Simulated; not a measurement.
What r²SCAN and CCSD(T) cost for C3H4ClNOSi

C3H4ClNOSi (SMILES [SiH3]c1coc(Cl)n1) has 11 atoms, and is taken here as neutral and with spin multiplicity 1. A run at the CCSD(T)/def2-SVP level (126 basis functions) needed 28 s, on 2 threads of an Arm Neoverse V2. Every run below took under a minute.

Neighbour distances include: C–Cl 1.70 Å, Si–C 1.87 Å, C–O 1.35 to 1.37 Å, C–N 1.29 to 1.40 Å. Single points, run with an electronic-structure code. Each run used 2 threads of an Arm Neoverse V2.

Method   Basis                       Energy (hartree)  Correlation energy (hartree)  Wall time  Notes
MP2      def2-TZVPP (295 functions)  −994.96606        −1.20563                      14 s       15 frozen orbitals
CCSD(T)  def2-SVP (126 functions)    −994.25659        −1.04262                      28 s       15 frozen orbitals

No cost ratio is given, since the runs differ in settings.

Another geometry was used too. Neighbour distances include: C–Cl 1.68 Å, Si–C 1.88 Å, C–O 1.34 to 1.36 Å, C–N 1.29 to 1.38 Å. Single point, computed with an electronic-structure code. Settings: def2-SVP (126 functions); no search from other starts. r²SCAN-D4 took 3.9 s on 2 threads of an Arm Neoverse V2. Result: energy −995.75718 hartree, HOMO–LUMO gap 5.15 eV.

The CCSD(T)/def2-SVP run was launched with:
    dft run input.yaml --threads 2 --pin off --max-ram 5220MiB --events-out events.jsonl --progress --plain --runs-dir runs

Each time is the wall time of a single run on a shared host, where other jobs can slow it. The program was a development build of December 2026, and later builds may differ in speed. Unless noted, its times include a search for a lower state from other starts. The results hold for the settings shown, and need not be converged.
